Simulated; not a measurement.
Ru3AlB2: results and run times by method

The system is a crystal of composition Ru3AlB2. A relaxation of cell and atoms at the r²SCAN level (6 atoms, 12×12×8 k mesh) took 1.8 min, on 1 thread of an Intel Xeon 6975P-C (Granite Rapids).

Starting cell: 6 atoms, space group P-3m1, edges of 3.934, 3.934 and 4.818 Å, angles of 90°, 90° and 120°, 10.76 Å³ per atom. Relaxation of cell and atoms, run with an electronic-structure code. Settings: plane waves to 500 eV with PAW; a 12×12×8 k mesh; no spin polarisation. r²SCAN took 1.8 min on 1 thread of an Intel Xeon 6975P-C (Granite Rapids). Result: relaxed volume 10.82 Å³/atom, no gap.

Starting cell: 6 atoms, space group P-3m1, edges of 3.921, 3.921 and 4.803 Å, angles of 90°, 90° and 120°, 10.66 Å³ per atom. Relaxation of cell and atoms, run with an electronic-structure code. Further output: fields on a grid. Settings: plane waves to 420 eV with PAW; a 12×12×8 k mesh; no spin polarisation. PBEsol took 1.7 min on 1 thread of an Arm Neoverse V2. Result: relaxed volume 10.72 Å³/atom, no gap.

The r²SCAN run was launched with:
    dft run input.yaml --threads 1 --pin off --max-ram 2560MiB --backend cpu --events-out ev --progress --plain --runs-dir out

Each time is the wall time of a single run on a host shared with other jobs, which makes it rough. The times of the program are those of a development build of December 2026. Results belong to these settings; their convergence is not shown here.
